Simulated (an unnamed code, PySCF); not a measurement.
# AsNH4Te at 13 levels of theory: results, times and hardware

AsNH4Te (SMILES N[AsH][TeH]) has 7 atoms, and is taken here as neutral and with spin multiplicity 1. A run at the CCSD(T)/def2-SVP level (92 basis functions) finished in 44 s in the unnamed code, on 1 thread of an Arm Neoverse V1.

Neighbour distances include: As–Te 2.61 Å, As–N 1.84 Å, Te–H 1.66 Å, As–H 1.52 Å. Single points, run with the unnamed code. Settings: def2-SVP (92 functions); core potential. Each run used 1 thread of an Arm Neoverse V1.

| Method | Energy (hartree) | Correlation energy (hartree) | HOMO–LUMO gap (eV) | Wall time | Notes |
| --- | --- | --- | --- | --- | --- |
| PBE | −2560.32747 | – | 3.52 | 8.1 s |  |
| revPBE | −2560.59191 | – | 3.55 | 8.1 s |  |
| r²SCAN | −2560.80878 | – | 3.89 | 16 s |  |
| HF | −2557.65412 | – | 10.84 | 4.2 s |  |
| B3LYP | −2560.87070 | – | 4.89 | 11 s |  |
| HSE06 | −2560.41180 | – | 4.57 | 12 s |  |
| PBE0 | −2560.41427 | – | 5.33 | 11 s |  |
| B2PLYP | −2560.01016 | – | – | 15 s | 14 frozen orbitals |
| MP2 | −2558.18470 | −0.53058 | – | 5.1 s | 14 frozen orbitals |
| RPA@PBE0 | −2558.38578 | −0.75331 | – | 18 s | 14 frozen orbitals |
| CCSD(T) | −2558.22957 | −0.57545 | – | 44 s | 14 frozen orbitals |

On like hardware and at like settings, B2PLYP took about 1.8 times as long as PBE, MP2 about 0.63 times and RPA@PBE0 about 2.2 times. A ratio under one can come from fewer iterations or a quieter host. No ratio to PBE is drawn for CCSD(T), since the runs differ in settings. MP2 gives 92 % of the correlation energy of CCSD(T).

The geometry is the same as above. Single points, computed with PySCF 2.14.0. Each one ran with 1 thread of an Intel Xeon at 2.7 GHz.

| Method | Basis | Energy (hartree) | Correlation energy (hartree) | HOMO–LUMO gap (eV) | Dipole (D) | Notes |
| --- | --- | --- | --- | --- | --- | --- |
| SVWN5 | def2-SVP (92 functions) | −2556.61029 | – | 3.44 | 1.54 | core potential; also forces |
| r²SCAN | 3-21G (70 functions) | −8867.03119 | – | 4.05 | 2.03 | also forces |
| HF | def2-SVP (92 functions) | −2557.65412 | – | 10.84 | 1.15 | core potential; also forces |
| PBE0 | def2-SVP (92 functions) | −2560.41427 | – | 5.33 | 1.35 | core potential; also forces |
| CCSD | def2-SVPD (125 functions) | −2558.24987 | −0.58557 | – | – | 14 frozen orbitals; core potential |

The CCSD(T)/def2-SVP run was launched with `dft run input.yaml --threads 1 --pin off --max-ram 2610MiB --events-out events.jsonl --progress --plain --runs-dir runs`.

Times are wall-clock times, each measured once on a shared host, where other jobs can slow it. The unnamed code was a development build of December 2026, and later builds may differ in speed. Unless noted, its times include a search for a lower state from other starts. Results belong to these settings; their convergence is not shown here.
